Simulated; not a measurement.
# Timings for CdSiH4O2: r²SCAN and PBE0

CdSiH4O2 has 8 atoms, and is taken here as neutral and with spin multiplicity 1. A geometry optimisation at the PBE0-D4/def2-TZVP level (163 basis functions) finished in 83 s, on 4 threads of an Arm Neoverse V1. Every run below took under five minutes.

Neighbour distances at the start include: Cd–Si 3.10 Å, Cd–O 1.91 to 1.93 Å, Si–O 1.61 Å, Si–H 1.47 to 1.49 Å. Geometry optimisations, run with an electronic-structure code. Settings: core potential.
- r²SCAN (def2-SVP, 97 functions): 99 s on 2 threads of an Arm Neoverse V2; energy −609.84991 hartree, dipole 1.92 D
- PBE0-D4 (def2-TZVP, 163 functions): 83 s on 4 threads of an Arm Neoverse V1; energy −609.93944 hartree, dipole 1.77 D

No ratio is drawn from the two times, since the runs differ in hardware and settings.

The PBE0-D4/def2-TZVP run was launched with `dft run in.yaml --threads 4 --pin off --events-out ev --progress --plain --max-ram 10444MiB`.

Times are wall-clock times, each measured once on a shared host, where other jobs can slow it. The times of the program are those of a development build of December 2026. Unless noted, its times include a search for a lower state from other starts. The results hold for the settings shown, and need not be converged.
